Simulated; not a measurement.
# Timings for C2H2LiN: HF and r²SCAN

C2H2LiN (SMILES N=[C]1[Li-][CH+]1) has 6 atoms, and is taken here as neutral and with spin multiplicity 1. A run at the r²SCAN-D4/def2-SVP level (61 basis functions) needed 1.7 s, on 2 threads of an Intel Xeon at 2.5 GHz (Skylake/Cascade Lake). Every run below took under ten seconds.

Neighbour distances include: C–N 1.25 Å, C–C 1.28 Å, Li–C 1.90 to 2.21 Å, N–H 1.01 Å. Single points, computed with an electronic-structure code. Each run used 2 threads of an Intel Xeon at 2.5 GHz (Skylake/Cascade Lake).
- r²SCAN-D4 (def2-SVP, 61 functions; no search from other starts): 1.7 s; energy −139.44498 hartree
- HF (STO-3G, 22 functions): 0.31 s; energy −136.91954 hartree

No cost ratio is given, since the runs differ in settings.

The r²SCAN-D4/def2-SVP run was launched with `dft run input.yaml --threads 2 --pin off --max-ram 4350MiB --events-out events.jsonl --progress --plain --runs-dir runs`.

Times are wall-clock times, each measured once on a shared host, where other jobs can slow it. The program was a development build of December 2026, and later builds may differ in speed. Unless noted, its times include a search for a lower state from other starts. The results hold for the settings shown, and need not be converged.
